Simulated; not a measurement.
# How long does CCSD(T) take for C5H7AlO?

C5H7AlO has 14 atoms, and is taken here as neutral and with spin multiplicity 1. A run at the CCSD(T)/def2-SVP level (137 basis functions) needed 19 s, on 4 threads of an Arm Neoverse V1. Every run below took under a minute.

Neighbour distances include: Al–C 2.00 to 2.32 Å, C–O 1.36 to 1.37 Å, C–C 1.37 to 1.49 Å, Al–H 1.60 Å. Single points, computed with an electronic-structure code. Each one ran with 4 threads of an Arm Neoverse V1.
- MP2 (def2-TZVPP, 326 functions; 11 frozen orbitals): 8.7 s; energy −511.37589 hartree, correlation energy −1.12675 hartree
- CCSD(T) (def2-SVP, 137 functions; 11 frozen orbitals): 19 s; energy −510.87021 hartree, correlation energy −1.00638 hartree

No ratio is drawn from the two times, since the runs differ in settings.

Another geometry was used too. Neighbour distances include: Al–C 2.00 to 2.37 Å, C–O 1.34 to 1.35 Å, C–C 1.36 to 1.50 Å, Al–H 1.55 Å. Single point, computed with an electronic-structure code. Settings: def2-SVP (137 functions); no search from other starts. r²SCAN-D4 took 1.9 s on 4 threads of an Arm Neoverse V1. Result: energy −511.89616 hartree.

The CCSD(T)/def2-SVP run was launched with `dft run input.yaml --threads 4 --pin off --max-ram 7830MiB --events-out events.jsonl --progress --plain --runs-dir runs`.

Each time is the wall time of a single run on a shared host, where other jobs can slow it. The program was a development build of December 2026, and later builds may differ in speed. Unless noted, its times include a search for a lower state from other starts. The results hold for the settings shown, and need not be converged.
